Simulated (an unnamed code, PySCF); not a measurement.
# What CCSD(T) cost for C4H3F5

C4H3F5 (SMILES FCC(F)=CC(F)(F)F) has 12 atoms, and is taken here as neutral and with spin multiplicity 1. A run at the CCSD(T)/def2-TZVPP level (321 basis functions) needed 27 s in the unnamed code, on one NVIDIA H100 GPU and 2 threads of an AMD EPYC 7R13 (Zen 3).

Neighbour distances: C–F 1.33 to 1.38 Å, C–C 1.32 to 1.49 Å, C–H 1.08 to 1.10 Å. Single points, run with the unnamed code. Each one ran with one NVIDIA H100 GPU and 2 threads of an AMD EPYC 7R13 (Zen 3).

| Method | Basis | Energy (hartree) | Correlation energy (hartree) | HOMO–LUMO gap (eV) | Dipole (D) | Wall time | Notes |
| --- | --- | --- | --- | --- | --- | --- | --- |
| LDA | def2-TZVPP (321 functions) | −649.15100 | – | 5.00 | – | 9.0 s |  |
| BLYP-D4 | def2-TZVPP (321 functions) | −653.62777 | – | 5.06 | – | 9.6 s |  |
| B97M-V | def2-TZVPP (321 functions) | −653.53153 | – | 5.65 | – | 11 s |  |
| r²SCAN-D4 | def2-TZVPP (321 functions) | −653.41874 | – | 5.51 | 1.39 | 13 s | also forces |
| HSE06-D4 | def2-TZVPP (321 functions) | −653.03003 | – | 6.59 | – | 9.5 s |  |
| PBE0-D4 | def2-TZVPP (321 functions) | −653.05850 | – | 7.38 | – | 9.5 s |  |
| r²SCANh-D4 | def2-TZVPP (321 functions) | −653.38308 | – | 6.37 | – | 6.0 s |  |
| B2PLYP | def2-TZVPP (321 functions) | −653.30753 | – | – | – | 10 s | 9 frozen orbitals |
| MP2 | def2-QZVPP (603 functions) | −652.72693 | −2.02998 | – | – | 12 s | 9 frozen orbitals |
| RPA@PBE | def2-TZVPP (321 functions) | −653.39556 | −2.83746 | – | – | 11 s | 9 frozen orbitals |
| CCSD(T) | def2-TZVPP (321 functions) | −652.62531 | −1.95617 | – | – | 27 s | 9 frozen orbitals |

No ratio to LDA/def2-TZVPP is drawn for the higher levels, because of different settings or a GPU on a shared host.

Another geometry was used too. Neighbour distances: C–F 1.34 to 1.36 Å, C–C 1.33 to 1.50 Å, C–H 1.08 to 1.10 Å. NMR calculations, run with PySCF 2.14.0 (with in-house routines). Settings: pcSseg-1 (168 functions); density fitting. Hardware for each run: 1 thread of an Arm Neoverse N1.

| Method | Mean C shielding (ppm) | Mean H shielding (ppm) | HOMO–LUMO gap (eV) | Notes |
| --- | --- | --- | --- | --- |
| PBE | 56.9 | 25.91 | 5.35 | continuum solvent, acetonitrile |
| PBE0 | 63.1 | 26.27 | 7.62 | also field gradients and fields on a grid |

The CCSD(T)/def2-TZVPP run was launched with `dft run in.yaml --threads 2 --pin off --events-out ev --progress --plain --max-ram 32768MiB --backend cuda --devices 0, --max-vram 18GiB`.

Times are wall-clock times, each measured once on a shared host, where other jobs can slow it. Other jobs may have used the GPU too. The unnamed code was a development build of December 2026, and later builds may differ in speed. Unless noted, its times include a search for a lower state from other starts. Results belong to these settings; their convergence is not shown here.
